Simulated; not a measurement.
# The cost of calculations on Cr2S3

Cr2S3 has 5 atoms, and is taken here as neutral and with spin multiplicity 1. A run at the RPA@PBE/def2-TZVP level (201 basis functions) finished in 6.0 s, on 4 threads of an AMD EPYC 7R43 (Zen 3), building on an earlier run. Every run below took under a minute.

Neighbour distances: Cr–Cr 1.71 Å, Cr–S 2.22 Å. Single points, computed with an electronic-structure code. Settings: def2-TZVP (201 functions); no search from other starts; started from an earlier run. Each one ran with 4 threads of an AMD EPYC 7R43 (Zen 3).

| Method | Energy (hartree) | Correlation energy (hartree) | HOMO–LUMO gap (eV) | Wall time | Notes |
| --- | --- | --- | --- | --- | --- |
| PBE-D4 | −3282.77885 | – | 1.25 | 3.7 s | also forces |
| r²SCAN-D4 | −3283.55647 | – | 1.47 | 7.5 s |  |
| HF | −3278.84504 | – | 7.63 | 21 s |  |
| PBE0-D4 | −3282.75212 | – | 3.12 | 7.5 s |  |
| r²SCAN0-D4 | −3283.34611 | – | 3.27 | 9.0 s |  |
| ωB97X-V | −3283.08311 | – | 7.29 | 13 s |  |
| RPA@PBE | −3281.21174 | −2.58244 | – | 6.0 s | 25 frozen orbitals |

No ratio to PBE-D4 is drawn for the higher levels, since the runs differ in settings.

The RPA@PBE run was launched with `dft run in.yaml --threads 4 --pin off --events-out ev --progress --plain --max-ram 4787MiB`.

Times are wall-clock times, each measured once on a shared host, where other jobs can slow it. The program was a development build of December 2026, and later builds may differ in speed. The results hold for the settings shown, and need not be converged.
